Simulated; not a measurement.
# Timings for C2H7ClGe: HF and r²SCAN

C2H7ClGe has 11 atoms, and is taken here as neutral and with spin multiplicity 1. A run at the r²SCAN-D4/def2-SVP level (113 basis functions) took 2.5 s, on 2 threads of an Arm Neoverse V2. Every run below took under ten seconds.

Neighbour distances: Ge–Cl 2.17 Å, C–C 1.33 Å, Ge–H 1.68 Å, C–H 1.08 Å. No bond of normal length joins C2H4, GeHCl, H and H, which come within 0.80 Å. Single points, computed with an electronic-structure code. Hardware for each run: 2 threads of an Arm Neoverse V2.

| Method | Basis | Energy (hartree) | Wall time | Notes |
| --- | --- | --- | --- | --- |
| r²SCAN-D4 | def2-SVP (113 functions) | −2617.02512 | 2.5 s | no search from other starts |
| HF | STO-3G (44 functions) | −2585.09944 | 0.22 s |  |

No ratio is drawn from the two times, since the runs differ in settings.

The r²SCAN-D4/def2-SVP run was launched with `dft run input.yaml --threads 2 --pin off --max-ram 4350MiB --events-out events.jsonl --progress --plain --runs-dir runs`.

Times are wall-clock times, each measured once on a host shared with other jobs, which makes it rough. The program was a development build of December 2026, and later builds may differ in speed. Unless noted, its times include a search for a lower state from other starts. Results belong to these settings; their convergence is not shown here.
